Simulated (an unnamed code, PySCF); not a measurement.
# Timings for BiClF2: B3LYP and CCSD(T)

BiClF2 (SMILES [F][Bi]([F])[Cl]) has 4 atoms, and is taken here as neutral and with spin multiplicity 1. A run at the CCSD(T)/cc-pVDZ-PP level (69 basis functions) finished in 16 s in PySCF, on 1 thread of an Arm Neoverse V2.

Neighbour distances at the start: Bi–Cl 2.49 Å, Bi–F 2.06 to 2.08 Å. Geometry optimisation, run with the unnamed code. Settings: def2-SVP (72 functions); core potential; B3LYP. Result: energy −874.37829 hartree, dipole 4.71 D.

Another geometry was used too. Neighbour distances: Bi–Cl 2.47 Å, Bi–F 2.05 Å. Single point, computed with PySCF 2.14.0. Settings: cc-pVDZ-PP (69 functions); core potential. CCSD(T) (11 frozen orbitals) took 16 s on 1 thread of an Arm Neoverse V2. Result: energy −872.66248 hartree, correlation energy −0.65721 hartree.

The CCSD(T)/cc-pVDZ-PP run was launched with `OMP_NUM_THREADS=1 python calc.py`.

Times are wall-clock times, each measured once on a shared host, where other jobs can slow it. The results hold for the settings shown, and need not be converged.
